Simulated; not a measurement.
# C3H4F3: results and run times by method

C3H4F3 (SMILES CC(F)[C+](F)F) has 10 atoms, and is taken here with a charge of +1 and with spin multiplicity 1. A run at the CCSD(T)/def2-SVP level (104 basis functions) finished in 14 s, on 2 threads of an Intel Xeon Platinum 8488C (Sapphire Rapids). Every run below took under a minute.

Neighbour distances: C–F 1.25 to 1.35 Å, C–C 1.48 to 1.54 Å, C–H 1.10 to 1.12 Å. Single points, computed with an electronic-structure code. Hardware for each run: 2 threads of an Intel Xeon Platinum 8488C (Sapphire Rapids).

| Method | Basis | Energy (hartree) | Correlation energy (hartree) | HOMO–LUMO gap (eV) | Wall time | Notes |
| --- | --- | --- | --- | --- | --- | --- |
| PBE0 | def2-SVPD (161 functions) | −415.18182 | – | 6.40 | 3.6 s | also forces |
| MP2 | def2-TZVPP (242 functions) | −415.30206 | −1.21035 | – | 6.0 s | 6 frozen orbitals |
| CCSD(T) | def2-SVP (104 functions) | −414.57933 | −1.00159 | – | 14 s | 6 frozen orbitals |

No ratio to PBE0/def2-SVPD is drawn for MP2/def2-TZVPP or CCSD(T)/def2-SVP, since the runs differ in settings.

Another geometry was used too. Neighbour distances: C–F 1.27 to 1.34 Å, C–C 1.45 to 1.58 Å, C–H 1.09 to 1.10 Å. Single point, run with an electronic-structure code. Settings: def2-SVP (104 functions); no search from other starts. r²SCAN-D4 took 1.1 s on 2 threads of an Intel Xeon Platinum 8488C (Sapphire Rapids). Result: energy −415.37592 hartree, HOMO–LUMO gap 4.90 eV.

The CCSD(T)/def2-SVP run was launched with `dft run input.yaml --threads 2 --pin off --max-ram 4350MiB --events-out events.jsonl --progress --plain --runs-dir runs`.

Each time is the wall time of a single run on a host shared with other jobs, which makes it rough. The program was a development build of December 2026, and later builds may differ in speed. Unless noted, its times include a search for a lower state from other starts. Results belong to these settings; their convergence is not shown here.
